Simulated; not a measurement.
# C2H6BFO: results and run times by method

C2H6BFO (SMILES CBC(O)F) has 11 atoms, and is taken here as neutral and with spin multiplicity 1. A run at the CCSD(T)/def2-TZVPP level (239 basis functions) took 2.3 min, on 4 threads of an Arm Neoverse V1.

Neighbour distances include: C–F 1.41 Å, C–O 1.37 Å, B–C 1.55 to 1.59 Å, O–H 0.96 Å. Single points, run with an electronic-structure code. Each one ran with 4 threads of an Arm Neoverse V1.

| Method | Basis | Energy (hartree) | Correlation energy (hartree) | HOMO–LUMO gap (eV) | Dipole (D) | Wall time | Notes |
| --- | --- | --- | --- | --- | --- | --- | --- |
| PBE-D4 | def2-TZVPP (239 functions) | −279.51721 | – | 4.59 | 2.05 | 1.9 s | also forces |
| r²SCAN-D4 | def2-TZVPP (239 functions) | −279.69521 | – | 5.29 | 2.10 | 3.6 s | also forces |
| PBE0-D4 | def2-TZVPP (239 functions) | −279.53485 | – | 7.19 | – | 2.1 s |  |
| ωB97M-V | def2-TZVPP (239 functions) | −279.73454 | – | 11.56 | 2.16 | 9.0 s | also forces |
| ωB97X-V | def2-TZVPP (239 functions) | −279.75386 | – | 11.95 | – | 6.5 s |  |
| B2PLYP | def2-TZVPP (239 functions) | −279.63633 | – | – | – | 4.2 s | 5 frozen orbitals |
| MP2 | def2-QZVPP (465 functions) | −279.33291 | −1.00300 | – | – | 19 s | 5 frozen orbitals |
| CCSD(T) | def2-TZVPP (239 functions) | −279.31744 | −1.00017 | – | – | 2.3 min | 5 frozen orbitals |

With matching settings and hardware, r²SCAN-D4/def2-TZVPP took about 1.9 times as long as PBE-D4/def2-TZVPP, and ωB97M-V/def2-TZVPP about 4.7 times. No ratio to PBE-D4/def2-TZVPP is drawn for the other higher levels, since the runs differ in settings.

The CCSD(T)/def2-TZVPP run was launched with `dft run in.yaml --threads 4 --pin off --events-out ev --progress --plain --max-ram 10444MiB`.

Times are wall-clock times, each measured once on a shared host, where other jobs can slow it. The times of the program are those of a development build of December 2026. Unless noted, its times include a search for a lower state from other starts. The results hold for the settings shown, and need not be converged.
